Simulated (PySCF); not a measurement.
# The cost of calculations on C9H14

C9H14 (SMILES C=CC1CC=CCCC1) has 23 atoms, and is taken here as neutral and with spin multiplicity 1. An NMR calculation at the PBE0/pcSseg-1 level (223 basis functions) finished in 57 s in PySCF, on 1 thread of an Arm Neoverse V1. Every run below took under a minute.

Neighbour distances: C–C 1.32 to 1.54 Å, C–H 1.08 to 1.09 Å. NMR calculation with field gradients and fields on a grid, run with PySCF 2.14.0 (with in-house routines). Settings: pcSseg-1 (223 functions); density fitting. PBE0 took 57 s on 1 thread of an Arm Neoverse V1. Result: mean C shielding 105.1 ppm, mean H shielding 28.37 ppm, HOMO–LUMO gap 7.32 eV.

Another geometry was used too. Neighbour distances: C–C 1.32 to 1.55 Å, C–H 1.08 to 1.10 Å. NMR calculation, computed with PySCF 2.14.0 (with in-house routines). Settings: pcSseg-1 (223 functions); density fitting; continuum solvent, chloroform. B97-D took 33 s on 1 thread of an AMD EPYC 7B13 (Zen 3). Result: mean C shielding 99.0 ppm, mean H shielding 28.39 ppm, HOMO–LUMO gap 5.02 eV.

Each time is the wall time of a single run on a host shared with other jobs, which makes it rough. Results belong to these settings; their convergence is not shown here.
